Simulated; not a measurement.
Timings for YHf31O63: PBE, HSE06 and more

The system is a supercell of composition YHf31O63. A run at the HSE06 level (95 atoms, 1×1×1 k mesh) took 82 s, on one NVIDIA H100 GPU and 4 threads of an AMD EPYC 7R13 (Zen 3), building on an earlier run.

Cell: 95 atoms, edges of 10.323, 10.425 and 10.705 Å, angles of 90°, 99.7° and 90°, 11.96 Å³ per atom. Single points with forces, run with an electronic-structure code. Settings: spin-polarised; total moment held. Each run used one NVIDIA H100 GPU and 4 threads of an AMD EPYC 7R13 (Zen 3).

Method  Basis                         k mesh         Gap (eV)  Largest force (eV/Å)  Net moment (μB)  Wall time  Notes
PBE     PAW (an earlier set), 420 eV  2×2×2 shifted  1.23      0.037                 1.00             37 s       started from an earlier run; also populations, field gradients and analysis of states
r²SCAN  PAW (an earlier set), 500 eV  1×1×1          1.58      0.218                 1.00             5.7 s
HSE06   PAW (an earlier set), 420 eV  1×1×1          2.16      0.205                 1.00             82 s       started from an earlier run; also populations, field gradients and analysis of states

No ratio to PBE is drawn for r²SCAN or HSE06, since the runs differ in settings.

Each time is the wall time of a single run on a shared host, where other jobs can slow it. Other jobs may have used the GPU too. The program was a development build of December 2026, and later builds may differ in speed. With spin, its times can include a search for a lower state. Gaps lie between the cell's highest filled and lowest empty level on the k mesh. Results belong to these settings; their convergence is not shown here.
